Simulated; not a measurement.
# The cost of calculations on C8O15F

The system is a supercell of composition C8O15F. A run at the r²SCAN level (24 atoms, 3×3×3 k mesh) finished in 3.0 min, on 4 threads of an Arm Neoverse V2.

Starting cell: 24 atoms, edges of 6.735, 12.331 and 11.622 Å, angles of 32.5°, 79.6° and 68°, 19.27 Å³ per atom. Relaxation of the atoms, computed with an electronic-structure code. Further output: populations and field gradients. Settings: plane waves to 420 eV with PAW; a 3×3×3 k mesh; spin-polarised. PBE took 23 min on 4 threads of an Arm Neoverse V2. Result: gap 1.78 eV, net moment 1.00 μB.

Cell: 24 atoms, edges of 6.735, 12.331 and 11.622 Å, angles of 32.5°, 79.6° and 68°, 19.27 Å³ per atom. Its atoms' positions may differ from those above. Single point with forces, stress, populations and field gradients, computed with an electronic-structure code. Settings: plane waves to 500 eV with PAW; a 3×3×3 k mesh; spin-polarised. r²SCAN took 3.0 min on 4 threads of an Arm Neoverse V2. Result: gap 2.84 eV, pressure −2.4 GPa, largest force 0.948 eV/Å, net moment 1.00 μB.

The forces show that the atoms are well away from equilibrium.

The r²SCAN run was launched with `dft run input.yaml --threads 4 --pin off --max-ram 8192MiB --backend cpu --events-out ev --progress --plain --runs-dir out`.

Each time is the wall time of a single run on a shared host, where other jobs can slow it. The times of the program are those of a development build of December 2026. With spin, its times can include a search for a lower state. Gaps lie between the cell's highest filled and lowest empty level on the k mesh. The results hold for the settings shown, and need not be converged.
